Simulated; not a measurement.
# How long does CCSD(T) take for C4H6Ge?

C4H6Ge (SMILES C#C[C](=C)[GeH3]) has 11 atoms, and is taken here as neutral and with spin multiplicity 1. A run at the CCSD(T)/def2-SVP level (118 basis functions) took 15 s, on 2 threads of an Intel Xeon 6975P-C (Granite Rapids). Every run below took under a minute.

Neighbour distances: Ge–C 1.97 Å, C–C 1.22 to 1.43 Å, Ge–H 1.54 Å, C–H 1.07 to 1.10 Å. Single points, computed with an electronic-structure code. Hardware for each run: 2 threads of an Intel Xeon 6975P-C (Granite Rapids).

| Method | Basis | Energy (hartree) | Correlation energy (hartree) | Wall time | Notes |
| --- | --- | --- | --- | --- | --- |
| MP2 | def2-TZVPP (256 functions) | −2231.17588 | −0.88503 | 7.5 s | 13 frozen orbitals |
| CCSD(T) | def2-SVP (118 functions) | −2230.67409 | −0.81877 | 15 s | 13 frozen orbitals |

No ratio is drawn from the two times, since the runs differ in settings.

Another geometry was used too. Neighbour distances: Ge–C 1.96 Å, C–C 1.20 to 1.41 Å, Ge–H 1.49 to 1.50 Å, C–H 1.05 to 1.08 Å. Single point, run with an electronic-structure code. Settings: def2-SVP (118 functions); no search from other starts. r²SCAN-D4 took 1.4 s on 2 threads of an Intel Xeon 6975P-C (Granite Rapids). Result: energy −2232.44928 hartree, HOMO–LUMO gap 4.53 eV.

The CCSD(T)/def2-SVP run was launched with `dft run input.yaml --threads 2 --pin off --max-ram 5220MiB --events-out events.jsonl --progress --plain --runs-dir runs`.

Times are wall-clock times, each measured once on a host shared with other jobs, which makes it rough. The times of the program are those of a development build of December 2026. Unless noted, its times include a search for a lower state from other starts. The results hold for the settings shown, and need not be converged.
